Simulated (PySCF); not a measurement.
# Timings for C3H9Cl3Si2: KT2 and PBE0

C3H9Cl3Si2 (SMILES C[Si](C)(C)[Si](Cl)(Cl)Cl) has 17 atoms, and is taken here as neutral and with spin multiplicity 1. An NMR calculation at the PBE0/pcSseg-1 level (216 basis functions) took 2.4 min in PySCF, on 1 thread of an AMD EPYC.

Neighbour distances: Si–Cl 2.07 Å, Si–Si 2.33 Å, Si–C 1.88 Å, C–H 1.10 Å. NMR calculations, computed with PySCF 2.14.0 (with in-house routines). Settings: pcSseg-1 (216 functions); density fitting. Each run used 1 thread of an AMD EPYC.

| Method | Mean C shielding (ppm) | Mean H shielding (ppm) | HOMO–LUMO gap (eV) | Wall time | Notes |
| --- | --- | --- | --- | --- | --- |
| KT2 | 186.5 | 30.92 | 5.84 | 2.2 min |  |
| PBE0 | 188.6 | 31.02 | 7.91 | 2.4 min | also field gradients and fields on a grid |

No ratio is drawn from the two times, since the runs differ in settings.

Each time is the wall time of a single run on a shared host, where other jobs can slow it. Results belong to these settings; their convergence is not shown here.
